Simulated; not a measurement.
# The cost of calculations on CH4AlSi

CH4AlSi (SMILES [CH3][Al+][SiH]) has 7 atoms, and is taken here with a charge of +1 and with spin multiplicity 3, which need not be its ground state. A run at the r²SCAN-D4/def2-SVP level (70 basis functions) finished in 1.1 s, on 2 threads of an Intel Xeon Platinum 8488C (Sapphire Rapids). Every run below took under ten seconds.

Neighbour distances: Al–Si 2.39 Å, Al–C 1.98 Å, Si–H 1.49 Å, C–H 1.10 Å. Single points, computed with an electronic-structure code. Settings: unrestricted. Hardware for each run: 2 threads of an Intel Xeon Platinum 8488C (Sapphire Rapids).
- r²SCAN-D4 (def2-SVP, 70 functions; no search from other starts): 1.1 s; energy −571.80652 hartree
- HF (STO-3G, 27 functions): 0.12 s; energy −564.13374 hartree

No cost ratio is given, since the runs differ in settings.

The r²SCAN-D4/def2-SVP run was launched with `dft run input.yaml --threads 2 --pin off --max-ram 4350MiB --events-out events.jsonl --progress --plain --runs-dir runs`.

Each time is the wall time of a single run on a shared host, where other jobs can slow it. The times of the program are those of a development build of December 2026. Unless noted, its times include a search for a lower state from other starts. Results belong to these settings; their convergence is not shown here.
